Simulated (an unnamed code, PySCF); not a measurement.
# C4NiO4 at 10 levels of theory: results, times and hardware

C4NiO4 has 9 atoms, and is taken here with a charge of +1 and with spin multiplicity 2. A run at the MP2/def2-QZVPP level (556 basis functions) took 59 s in the unnamed code, on one NVIDIA H100 GPU and 1 thread of an AMD EPYC 7R13 (Zen 3).

Neighbour distances: Ni–C 1.81 Å, C–O 1.14 Å. The geometry need not be a minimum. Single points, run with the unnamed code. Settings: unrestricted. Each run used one NVIDIA H100 GPU and 1 thread of an AMD EPYC 7R13 (Zen 3).

| Method | Basis | Energy (hartree) | Correlation energy (hartree) | Wall time | Notes |
| --- | --- | --- | --- | --- | --- |
| PBE | def2-TZVP (293 functions) | −1960.91103 | – | 19 s |  |
| r²SCAN | def2-TZVP (293 functions) | −1961.38439 | – | 21 s |  |
| B3LYP | def2-TZVP (293 functions) | −1961.63982 | – | 6.0 s |  |
| PBE0 | def2-TZVP (293 functions) | −1960.85053 | – | 20 s |  |
| ωB97M-V | def2-TZVP (293 functions) | −1961.41791 | – | 15 s |  |
| B2PLYP | def2-TZVP (293 functions) | −1961.03012 | – | 13 s | 17 frozen orbitals |
| MP2 | def2-TZVPP (312 functions) | −1959.68108 | −2.00451 | 24 s | 17 frozen orbitals |
| MP2 | def2-QZVPP (556 functions) | −1959.86208 | −2.13604 | 59 s | 17 frozen orbitals |

No ratio to PBE/def2-TZVP is drawn for the higher levels, because of different settings or searches for a lower state.

Another geometry was used too. Neighbour distances: Ni–C 1.81 to 1.82 Å, C–O 1.15 Å. Single points, run with the unnamed code. Settings: unrestricted; no search from other starts; started from an earlier run. Hardware for each run: 4 threads of an AMD EPYC 9R45 (Zen 5).

| Method | Basis | Energy (hartree) | Correlation energy (hartree) | Wall time | Notes |
| --- | --- | --- | --- | --- | --- |
| PBE-D4 | def2-TZVP (293 functions) | −1960.91791 | – | 6.0 s |  |
| CCSD(T) | def2-SVP (143 functions) | −1958.63682 | −1.73241 | 83 s | 13 frozen orbitals |

No cost ratio is given, since the runs differ in settings.

Another geometry was used too. Neighbour distances: Ni–C 1.95 Å, C–O 1.12 Å. Single points, run with PySCF 2.14.0. Settings: def2-TZVPP (312 functions); unrestricted; density fitting.

| Method | Energy (hartree) | Correlation energy (hartree) | Hardware | Notes |
| --- | --- | --- | --- | --- |
| SVWN5 | −1955.51392 | – | 4 threads, Arm Neoverse V1 |  |
| ωB97M-V | −1961.45556 | – | 4 threads, Arm Neoverse V2 |  |
| B2PLYP | −1961.07447 | – | 4 threads, Arm Neoverse V1 | 17 frozen orbitals |
| MP2 | −1959.69093 | −1.93528 | 4 threads, Arm Neoverse V1 | 17 frozen orbitals |

The MP2/def2-QZVPP run was launched with `dft run in.yaml --threads 1 --pin off --events-out ev --progress --plain --max-ram 16896MiB --backend cuda --devices 0, --max-vram 18GiB`.

Times are wall-clock times, each measured once on a host shared with other jobs, which makes it rough. Other jobs may have used the GPU too. The unnamed code was a development build of December 2026, and later builds may differ in speed. Unless noted, its times include a search for a lower state from other starts. The results hold for the settings shown, and need not be converged.
